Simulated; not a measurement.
# The cost of calculations on C2H7BSSi

C2H7BSSi (SMILES S[SiH2]C1BC1) has 12 atoms, and is taken here as neutral and with spin multiplicity 1. A run at the CCSD(T)/def2-TZVPP level (275 basis functions) needed 2.1 min, on 4 threads of an Arm Neoverse V2. Every run below took under five minutes.

Neighbour distances include: Si–S 2.14 Å, Si–C 1.85 Å, C–C 1.56 Å, B–C 1.52 Å. Single points, computed with an electronic-structure code. Hardware for each run: 4 threads of an Arm Neoverse V2.

| Method | Basis | Energy (hartree) | Correlation energy (hartree) | HOMO–LUMO gap (eV) | Dipole (D) | Wall time | Notes |
| --- | --- | --- | --- | --- | --- | --- | --- |
| PBE-D4 | def2-TZVPP (275 functions) | −792.52343 | – | 3.50 | 1.61 | 2.9 s | also forces |
| r²SCAN-D4 | def2-TZVPP (275 functions) | −792.87608 | – | 4.14 | 1.73 | 4.5 s | also forces |
| B3LYP-D4 | def2-TZVPP (275 functions) | −793.05818 | – | 5.23 | 1.69 | 4.6 s | also forces |
| PBE0-D4 | def2-TZVPP (275 functions) | −792.60705 | – | 5.69 | – | 2.9 s |  |
| ωB97X-V | def2-TZVPP (275 functions) | −792.86309 | – | 10.22 | – | 7.5 s |  |
| B2PLYP | def2-TZVPP (275 functions) | −792.63988 | – | – | – | 5.5 s | 13 frozen orbitals |
| MP2 | def2-QZVPP (521 functions) | −791.80674 | −0.78303 | – | – | 21 s | 13 frozen orbitals |
| CCSD(T) | def2-TZVPP (275 functions) | −791.82352 | −0.82480 | – | – | 2.1 min | 13 frozen orbitals |

On like hardware and at like settings, r²SCAN-D4/def2-TZVPP took about 1.5 times as long as PBE-D4/def2-TZVPP, and B3LYP-D4/def2-TZVPP about 1.6 times. No ratio to PBE-D4/def2-TZVPP is drawn for the other higher levels, since the runs differ in settings.

The CCSD(T)/def2-TZVPP run was launched with `dft run in.yaml --threads 4 --pin off --events-out ev --progress --plain --max-ram 10444MiB`.

Times are wall-clock times, each measured once on a shared host, where other jobs can slow it. The program was a development build of December 2026, and later builds may differ in speed. Unless noted, its times include a search for a lower state from other starts. Results belong to these settings; their convergence is not shown here.
